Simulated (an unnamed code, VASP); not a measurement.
# How long does HSE06 take for Sr30Sn2O32?

The system is a supercell of composition Sr30Sn2O32. A run at the HSE06 level (64 atoms, 1×1×1 shifted k mesh) finished in 1.9 h in VASP, with 1 MPI rank on an Intel Xeon.

Cell: 64 atoms, edges of 10.245 Å, angles of 90°, 16.80 Å³ per atom. Single points with forces and stress, computed with VASP 6.6.1. Settings: plane waves to 520 eV with PAW (O, Sn_d, Sr_sv); a 1×1×1 shifted k mesh; no spin polarisation; symmetry off.
- PBEsol: 12 min with 1 MPI rank on an Intel Xeon 6975P-C (Granite Rapids); gap 2.57 eV, pressure 0.9 GPa, largest force 0.080 eV/Å
- HSE06 (PRECFOCK = Fast): 1.9 h with 1 MPI rank on an Intel Xeon; gap 3.69 eV, pressure 2.5 GPa, largest force 0.288 eV/Å

No cost ratio is given, since the runs differ in hardware. The gap is 1.12 eV wider with HSE06 than with PBEsol. The time of HSE06 includes a first step with PBE, which took 14 min. A busy host probably lengthened the run of PBEsol.

The cell is the same as above. Single point with forces, populations and analysis of states, computed with the unnamed code. Settings: plane waves to 420 eV with PAW; a 1×1×1 shifted k mesh; no spin polarisation; symmetry off. HSE06 result: gap 3.71 eV, largest force 0.310 eV/Å.

Each step of the HSE06 (VASP) run was launched with `mpirun -np 1 vasp_std > vasp.out`.

Times are wall-clock times, each measured once on a host shared with other jobs, which makes it rough. The unnamed code was a development build of December 2026. Gaps lie between the cell's highest filled and lowest empty level on the k mesh. Results belong to these settings; their convergence is not shown here.
